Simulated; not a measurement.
# How long does CCSD(T) take for CH6BFSSi?

CH6BFSSi has 11 atoms, and is taken here as neutral and with spin multiplicity 1. A run at the CCSD(T)/def2-TZVPP level (261 basis functions) finished in 2.8 min, on 4 threads of an Arm Neoverse V1. Every run below took under five minutes.

Neighbour distances include: Si–S 2.26 Å, Si–F 1.60 Å, B–S 2.10 Å, Si–C 1.85 Å. Single points, computed with an electronic-structure code. Each one ran with 4 threads of an Arm Neoverse V1.

| Method | Basis | Energy (hartree) | Correlation energy (hartree) | HOMO–LUMO gap (eV) | Dipole (D) | Wall time | Notes |
| --- | --- | --- | --- | --- | --- | --- | --- |
| PBE-D4 | def2-TZVPP (261 functions) | −853.75662 | – | 4.88 | 2.96 | 2.8 s | also forces |
| r²SCAN-D4 | def2-TZVPP (261 functions) | −854.13304 | – | 5.40 | 3.02 | 5.5 s | also forces |
| B3LYP-D4 | def2-TZVPP (261 functions) | −854.32615 | – | 6.44 | 2.97 | 5.5 s | also forces |
| PBE0-D4 | def2-TZVPP (261 functions) | −853.83128 | – | 6.87 | – | 3.5 s |  |
| ωB97X-V | def2-TZVPP (261 functions) | −854.10760 | – | 11.11 | – | 9.0 s |  |
| B2PLYP | def2-TZVPP (261 functions) | −853.89537 | – | – | – | 6.0 s | 13 frozen orbitals |
| MP2 | def2-QZVPP (491 functions) | −853.04559 | −0.91016 | – | – | 26 s | 13 frozen orbitals |
| CCSD(T) | def2-TZVPP (261 functions) | −853.03531 | −0.92792 | – | – | 2.8 min | 13 frozen orbitals |

With matching settings and hardware, r²SCAN-D4/def2-TZVPP took about 2.0 times as long as PBE-D4/def2-TZVPP, and B3LYP-D4/def2-TZVPP about 2.0 times. No ratio to PBE-D4/def2-TZVPP is drawn for the other higher levels, since the runs differ in settings.

The CCSD(T)/def2-TZVPP run was launched with `dft run in.yaml --threads 4 --pin off --events-out ev --progress --plain --max-ram 10444MiB`.

Each time is the wall time of a single run on a host shared with other jobs, which makes it rough. The program was a development build of December 2026, and later builds may differ in speed. Unless noted, its times include a search for a lower state from other starts. Results belong to these settings; their convergence is not shown here.
